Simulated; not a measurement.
C2H3GaLi: results and run times by method

C2H3GaLi has 7 atoms, and is taken here with a charge of −1 and with spin multiplicity 3, which need not be its ground state. A run at the PBE0/def2-TZVPD level (172 basis functions) took 11 s, on 2 threads of an Arm Neoverse V2.

Neighbour distances include: Ga–C 2.03 to 2.16 Å, Li–Ga 2.85 Å, C–C 1.35 Å, Li–C 2.15 Å. Single point, computed with an electronic-structure code. Settings: def2-TZVPD (172 functions); unrestricted. PBE0 took 11 s on 2 threads of an Arm Neoverse V2. Result: energy −2009.91089 hartree.

Another geometry was used too. Neighbour distances include: Ga–C 1.98 to 2.07 Å, Li–Ga 2.63 Å, C–C 1.36 Å, Li–C 2.17 Å. Single point, run with an electronic-structure code. Settings: def2-SVPD (114 functions); unrestricted; no search from other starts. r²SCAN-D4 took 5.1 s on 2 threads of an Arm Neoverse V2. Result: energy −2009.88192 hartree.

The PBE0/def2-TZVPD run was launched with:
    dft run input.yaml --threads 2 --pin off --max-ram 4350MiB --events-out events.jsonl --progress --plain --runs-dir runs

Times are wall-clock times, each measured once on a shared host, where other jobs can slow it. The times of the program are those of a development build of December 2026. Unless noted, its times include a search for a lower state from other starts. Results belong to these settings; their convergence is not shown here.
